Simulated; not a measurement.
# Timings for CHOSe: PBE, CCSD(T) and more

CHOSe has 4 atoms, and is taken here as neutral and with spin multiplicity 2. A run at the CCSD(T)/def2-TZVPP level (124 basis functions) needed 60 s, on 2 threads of an Arm Neoverse V2. Every run below took under five minutes.

Neighbour distances: Se–O 1.83 Å, C–Se 1.75 Å, O–H 0.97 Å. Single points, computed with an electronic-structure code. Settings: def2-TZVPP (124 functions); unrestricted. Hardware for each run: 2 threads of an Arm Neoverse V2.
- PBE-D4: 1.9 s; energy −2514.88718 hartree
- r²SCAN-D4: 4.6 s; energy −2515.29606 hartree
- B3LYP-D4: 2.7 s; energy −2515.40282 hartree
- PBE0-D4: 2.6 s; energy −2514.95056 hartree
- ωB97M-V: 9.0 s; energy −2515.18966 hartree
- CCSD(T) (11 frozen orbitals): 60 s; energy −2513.71663 hartree, correlation energy −0.67560 hartree

No ratio to PBE-D4 is drawn for the higher levels, because of different settings or searches for a lower state.

The CCSD(T) run was launched with `dft run in.yaml --threads 2 --pin off --events-out ev --progress --plain --max-ram 4352MiB`.

Times are wall-clock times, each measured once on a shared host, where other jobs can slow it. The times of the program are those of a development build of December 2026. Unless noted, its times include a search for a lower state from other starts. Results belong to these settings; their convergence is not shown here.
